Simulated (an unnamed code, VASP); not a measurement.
# B3NH12: results and run times by method

The system is a periodic cell of composition B3NH12. A run at the r²SCAN level (32 atoms, 6×6×4 k mesh) finished in 35 min in VASP, with 1 MPI rank on an AMD EPYC 7R13 (Zen 3).

Starting cell: 32 atoms, space group Cmcm, edges of 5.465, 5.465 and 8.389 Å, angles of 90°, 90° and 98.2°, 7.75 Å³ per atom. Relaxation of the atoms, run with the unnamed code. Further output: populations and field gradients. Settings: plane waves to 420 eV with PAW; a 6×6×4 k mesh; no spin polarisation; PBE. Result: gap 5.42 eV.

Cell: 32 atoms, space group Cmcm, edges of 5.465, 5.465 and 8.389 Å, angles of 90°, 90° and 98.2°, 7.75 Å³ per atom. Single point with forces, stress and field gradients, computed with VASP 6.6.1. Settings: plane waves to 520 eV with PAW (B, H, N); a 6×6×4 k mesh; no spin polarisation. r²SCAN took 35 min with 1 MPI rank on an AMD EPYC 7R13 (Zen 3). Result: gap 5.89 eV, pressure −1.4 GPa, largest force 0.276 eV/Å.

The time of r²SCAN includes a first step with PBE, which took 8.2 min.

Each step of the r²SCAN run was launched with `mpirun -np 1 vasp_std > vasp.out`.

Times are wall-clock times, each measured once on a host shared with other jobs, which makes it rough. Gaps are read on the k mesh, which can miss the band edges. The results hold for the settings shown, and need not be converged.
